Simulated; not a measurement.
# Timings for Ta4Si3: PBE, CCSD(T) and more

Ta4Si3 has 7 atoms, and is taken here as neutral and with spin multiplicity 1. A run at the CCSD(T)/def2-SVP level (182 basis functions) needed 6.3 min, on 4 threads of an Arm Neoverse V2, building on an earlier run. Every run below took under ten minutes.

Neighbour distances: Ta–Ta 2.48 to 2.72 Å, Ta–Si 2.50 to 2.90 Å, Si–Si 2.28 to 2.45 Å. Single points, run with an electronic-structure code. Settings: no search from other starts; core potential; started from an earlier run. Hardware for each run: 4 threads of an Arm Neoverse V2.

| Method | Basis | Energy (hartree) | Correlation energy (hartree) | HOMO–LUMO gap (eV) | Dipole (D) | Wall time | Notes |
| --- | --- | --- | --- | --- | --- | --- | --- |
| PBE-D4 | def2-TZVP (271 functions) | −1096.22563 | – | 0.14 | 6.71 | 9.5 s | also forces |
| r²SCAN-D4 | def2-TZVP (271 functions) | −1096.49967 | – | 0.30 | – | 20 s |  |
| HSE06-D4 | def2-TZVP (271 functions) | −1096.03418 | – | 0.71 | – | 17 s |  |
| LC-ωPBE | def2-TZVP (271 functions) | −1096.01479 | – | 4.92 | – | 46 s |  |
| PBE0-D4 | def2-TZVP (271 functions) | −1096.05025 | – | 1.42 | – | 38 s |  |
| CCSD(T) | def2-SVP (182 functions) | −1093.29469 | −1.68993 | – | – | 6.3 min | 15 frozen orbitals |

No ratio to PBE-D4/def2-TZVP is drawn for the higher levels, since the runs differ in settings. The T1 diagnostic reaches 0.064, so coupled cluster is less dependable here than usual.

The CCSD(T)/def2-SVP run was launched with `dft run in.yaml --threads 4 --pin off --events-out ev --progress --plain --max-ram 4787MiB`.

Times are wall-clock times, each measured once on a shared host, where other jobs can slow it. The times of the program are those of a development build of December 2026. Results belong to these settings; their convergence is not shown here.
